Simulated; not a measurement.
The cost of calculations on C2H6BNO2

C2H6BNO2 (SMILES NB1OCCO1) has 12 atoms, and is taken here as neutral and with spin multiplicity 3, which need not be its ground state. A run at the PBE0/def2-SVPD level (174 basis functions) took 17 s, on 2 threads of an Intel Xeon at 2.7 GHz.

Neighbour distances include: C–O 1.41 Å, B–O 1.38 Å, C–C 1.54 Å, B–N 1.40 Å. Single point, computed with an electronic-structure code. Settings: def2-SVPD (174 functions); unrestricted. PBE0 took 17 s on 2 threads of an Intel Xeon at 2.7 GHz. Result: energy −309.21686 hartree.

Another geometry was used too. Neighbour distances include: C–O 1.41 Å, B–O 1.38 Å, C–C 1.55 Å, B–N 1.39 Å. Single point, run with an electronic-structure code. Settings: def2-SVP (114 functions); unrestricted; no search from other starts. r²SCAN-D4 took 5.4 s on 2 threads of an Intel Xeon at 2.7 GHz. Result: energy −309.34768 hartree.

The PBE0/def2-SVPD run was launched with:
    dft run input.yaml --threads 2 --pin off --max-ram 4350MiB --events-out events.jsonl --progress --plain --runs-dir runs

Each time is the wall time of a single run on a host shared with other jobs, which makes it rough. The times of the program are those of a development build of December 2026. Unless noted, its times include a search for a lower state from other starts. Results belong to these settings; their convergence is not shown here.
